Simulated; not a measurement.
# ZnSiH3O2: results and run times by method

ZnSiH3O2 (SMILES O[Si]=[O+][ZnH2-]) has 7 atoms, and is taken here as neutral and with spin multiplicity 2. A run at the r²SCAN-D4/def2-SVP level (92 basis functions) finished in 1.8 s, on 2 threads of an Intel Xeon 6975P-C (Granite Rapids). Every run below took under ten seconds.

Neighbour distances: Zn–O 2.00 Å, Si–O 1.53 to 1.60 Å, Zn–H 1.50 to 1.53 Å, O–H 0.96 Å. Single points, computed with an electronic-structure code. Settings: unrestricted. Each one ran with 2 threads of an Intel Xeon 6975P-C (Granite Rapids).

| Method | Basis | Energy (hartree) | Wall time | Notes |
| --- | --- | --- | --- | --- |
| r²SCAN-D4 | def2-SVP (92 functions) | −2220.53585 | 1.8 s | no search from other starts |
| HF | STO-3G (40 functions) | −2192.41467 | 3.3 s |  |

No ratio is drawn from the two times, since the runs differ in settings. ⟨S²⟩ of the unrestricted determinant reaches 1.77, against 0.75 for a pure spin state.

The r²SCAN-D4/def2-SVP run was launched with `dft run input.yaml --threads 2 --pin off --max-ram 4350MiB --events-out events.jsonl --progress --plain --runs-dir runs`.

Each time is the wall time of a single run on a host shared with other jobs, which makes it rough. The times of the program are those of a development build of December 2026. Unless noted, its times include a search for a lower state from other starts. The results hold for the settings shown, and need not be converged.
